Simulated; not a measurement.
# The cost of calculations on LaNi2Sn2

The system is a periodic cell of composition LaNi2Sn2. A run at the r²SCAN level (5 atoms, 5×5×6 k mesh) needed 2.2 min, on 32 threads of an Arm Neoverse N1. Every run below took under five minutes.

Cell: 5 atoms, edges of 5.992 Å, angles of 136.3°, 136.3° and 63.5°, 20.28 Å³ per atom. Single points with forces and stress, computed with an electronic-structure code. Settings: spin-polarised.

| Method | Basis | k mesh | Gap (eV) | Pressure (GPa) | Largest force (eV/Å) | Wall time | Hardware |
| --- | --- | --- | --- | --- | --- | --- | --- |
| PBE | PAW, 420 eV | 8×8×8 | none | 4.5 | 3.383 | 1.7 min | 2 threads, Intel Xeon Platinum 8581C (Emerald Rapids) |
| r²SCAN | norm-conserving potentials, 1400 eV | 5×5×6 | none | 2.7 | 3.608 | 2.2 min | 32 threads, Arm Neoverse N1 |

No cost ratio is given, since the runs differ in hardware and settings. The forces show that the atoms are well away from equilibrium.

The r²SCAN run was launched with `dft run input.yaml --threads 32 --pin off --max-ram 65536MiB --backend cpu --events-out ev --progress --plain --runs-dir out`.

Each time is the wall time of a single run, in some cases on a host shared with other jobs. The times of the program are those of a development build of December 2026. With spin, its times can include a search for a lower state. Some runs may not have reached the lowest state. Results belong to these settings; their convergence is not shown here.
